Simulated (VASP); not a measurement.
# Timings for Sr4Zr3TiO12: PBEsol and r²SCAN

The system is a periodic cell of composition Sr4Zr3TiO12. A run at the r²SCAN level (40 atoms, 1×1×1 shifted k mesh) needed 22 min in VASP, with 1 MPI rank on an AMD EPYC 9R45 (Zen 5).

Cell: 40 atoms, space group P-1, edges of 8.079 Å, angles of 90°, 13.19 Å³ per atom. Single points with forces and stress, computed with VASP 6.6.1. Settings: a 1×1×1 shifted k mesh; no spin polarisation; symmetry off. Each run used 1 MPI rank on an AMD EPYC 9R45 (Zen 5).

| Method | Basis | Gap (eV) | Pressure (GPa) | Largest force (eV/Å) | Wall time | Notes |
| --- | --- | --- | --- | --- | --- | --- |
| PBEsol | PAW (O, Sr_sv, Ti_sv, Zr_sv), 700 eV | 3.26 | 0.4 | 0.022 | 4.7 min |  |
| r²SCAN | PAW (O, Sr_sv, Ti_sv, Zr_sv), 770 eV | 3.72 | 3.1 | 0.063 | 22 min | also fields on a grid |

No ratio is drawn from the two times, since the runs differ in settings. The time of r²SCAN includes a first step with PBE, which took 5.9 min.

Each step of the r²SCAN run was launched with `mpirun -np 1 vasp_std > vasp.out`.

Times are wall-clock times, each measured once on a shared host, where other jobs can slow it. Gaps are read on the k mesh, which can miss the band edges. The 1×1×1 mesh is coarse, and a denser one would cost more. The results hold for the settings shown, and need not be converged.
